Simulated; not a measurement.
The cost of calculations on WNH3O3

WNH3O3 (SMILES [NH2][W](=[O])(=[O])[OH]) has 8 atoms, and is taken here as neutral and with spin multiplicity 3, which need not be its ground state. A run at the PBE0/def2-TZVPD level (227 basis functions) finished in 39 s, on 2 threads of an Arm Neoverse V2. Every run below took under a minute.

Neighbour distances: W–O 1.71 to 1.89 Å, W–N 1.94 Å, O–H 0.96 Å, N–H 1.02 Å. Single point, computed with an electronic-structure code. Settings: def2-TZVPD (227 functions); unrestricted; core potential. PBE0 took 39 s on 2 threads of an Arm Neoverse V2. Result: energy −349.15828 hartree.

Another geometry was used too. Neighbour distances: W–O 1.71 to 1.89 Å, W–N 1.94 Å, O–H 0.96 Å, N–H 1.01 Å. Single point, run with an electronic-structure code. Settings: def2-TZVPP (222 functions); restricted open-shell; core potential. revPBE-D3(BJ) took 29 s on 4 threads of an Arm Neoverse V2. Result: energy −349.49438 hartree.

The PBE0/def2-TZVPD run was launched with:
    dft run input.yaml --threads 2 --pin off --max-ram 5220MiB --events-out events.jsonl --progress --plain --runs-dir runs

Times are wall-clock times, each measured once on a host shared with other jobs, which makes it rough. The program was a development build of December 2026, and later builds may differ in speed. Unless noted, its times include a search for a lower state from other starts. Results belong to these settings; their convergence is not shown here.
